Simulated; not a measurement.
# Timings for C6H7NS: r²SCAN, CCSD(T) and more

C6H7NS (SMILES C=Cc1[nH]ccc1S) has 15 atoms, and is taken here as neutral and with spin multiplicity 1. A run at the CCSD(T)/def2-SVP level (151 basis functions) needed 1.7 min, on 2 threads of an Intel Xeon at 2.5 GHz (Skylake/Cascade Lake). Every run below took under five minutes.

Neighbour distances include: C–S 1.78 Å, C–N 1.37 to 1.38 Å, C–C 1.34 to 1.45 Å, S–H 1.36 Å. Single points, run with an electronic-structure code. Each one ran with 2 threads of an Intel Xeon at 2.5 GHz (Skylake/Cascade Lake).
- MP2 (def2-TZVPP, 357 functions; 12 frozen orbitals): 49 s; energy −684.68212 hartree, correlation energy −1.33800 hartree
- CCSD(T) (def2-SVP, 151 functions; 12 frozen orbitals): 1.7 min; energy −684.08241 hartree, correlation energy −1.18969 hartree

No ratio is drawn from the two times, since the runs differ in settings.

Another geometry was used too. Neighbour distances include: C–S 1.76 Å, C–N 1.35 to 1.37 Å, C–C 1.33 to 1.43 Å, S–H 1.33 Å. Single point, computed with an electronic-structure code. Settings: def2-SVP (151 functions); no search from other starts. r²SCAN-D4 took 7.2 s on 2 threads of an Intel Xeon at 2.5 GHz (Skylake/Cascade Lake). Result: energy −685.24060 hartree, HOMO–LUMO gap 3.50 eV.

The CCSD(T)/def2-SVP run was launched with `dft run input.yaml --threads 2 --pin off --max-ram 5220MiB --events-out events.jsonl --progress --plain --runs-dir runs`.

Each time is the wall time of a single run on a host shared with other jobs, which makes it rough. The program was a development build of December 2026, and later builds may differ in speed. Unless noted, its times include a search for a lower state from other starts. Results belong to these settings; their convergence is not shown here.
